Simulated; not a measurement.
# C5H5NO at 3 levels of theory: results, times and hardware

C5H5NO (SMILES C=Cc1cocn1) has 12 atoms, and is taken here as neutral and with spin multiplicity 1. A run at the CCSD(T)/def2-SVP level (123 basis functions) finished in 63 s, on 2 threads of an AMD EPYC (Zen 3).

Neighbour distances: C–O 1.34 to 1.35 Å, C–N 1.29 to 1.39 Å, C–C 1.34 to 1.45 Å, C–H 1.09 Å. Single points, run with an electronic-structure code. Each run used 2 threads of an AMD EPYC (Zen 3).
- MP2 (def2-TZVPP, 287 functions; 7 frozen orbitals): 29 s; energy −322.85759 hartree, correlation energy −1.21405 hartree
- CCSD(T) (def2-SVP, 123 functions; 7 frozen orbitals): 63 s; energy −322.34660 hartree, correlation energy −1.07021 hartree

No ratio is drawn from the two times, since the runs differ in settings.

Another geometry was used too. Neighbour distances: C–O 1.34 to 1.35 Å, C–N 1.29 to 1.38 Å, C–C 1.33 to 1.45 Å, C–H 1.07 to 1.08 Å. Single point, run with an electronic-structure code. Settings: def2-SVP (123 functions); no search from other starts. r²SCAN-D4 took 4.8 s on 2 threads of an AMD EPYC (Zen 3). Result: energy −323.05279 hartree, HOMO–LUMO gap 4.15 eV.

The CCSD(T)/def2-SVP run was launched with `dft run input.yaml --threads 2 --pin off --max-ram 5220MiB --events-out events.jsonl --progress --plain --runs-dir runs`.

Times are wall-clock times, each measured once on a shared host, where other jobs can slow it. The program was a development build of December 2026, and later builds may differ in speed. Unless noted, its times include a search for a lower state from other starts. The results hold for the settings shown, and need not be converged.
